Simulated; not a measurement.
The cost of calculations on KHg

The system is a crystal of composition KHg. A relaxation of cell and atoms at the r²SCAN level (4 atoms, 8×12×8 k mesh) needed 14 min, on 1 thread of a virtual AMD Turin (Zen 5).

Starting cell: 4 atoms, space group Pmma, edges of 6.019, 3.983 and 6.145 Å, angles of 90°, 36.83 Å³ per atom. Relaxations of cell and atoms, computed with an electronic-structure code. Settings: an 8×12×8 k mesh; no spin polarisation.

Method  Basis        Relaxed volume (Å³/atom)  Gap (eV)  Wall time  Hardware
PBE     PAW, 420 eV  39.40                     none      4.4 min    1 thread, AMD EPYC 9R45 (Zen 5)
r²SCAN  PAW, 500 eV  36.37                     none      14 min     1 thread, virtual AMD Turin (Zen 5)

No cost ratio is given, since the runs differ in hardware and settings.

The r²SCAN run was launched with:
    dft run input.yaml --threads 1 --pin off --max-ram 3072MiB --backend cpu --events-out ev --progress --plain --runs-dir out

Each time is the wall time of a single run on a host shared with other jobs, which makes it rough. The program was a development build of December 2026, and later builds may differ in speed. Results belong to these settings; their convergence is not shown here.
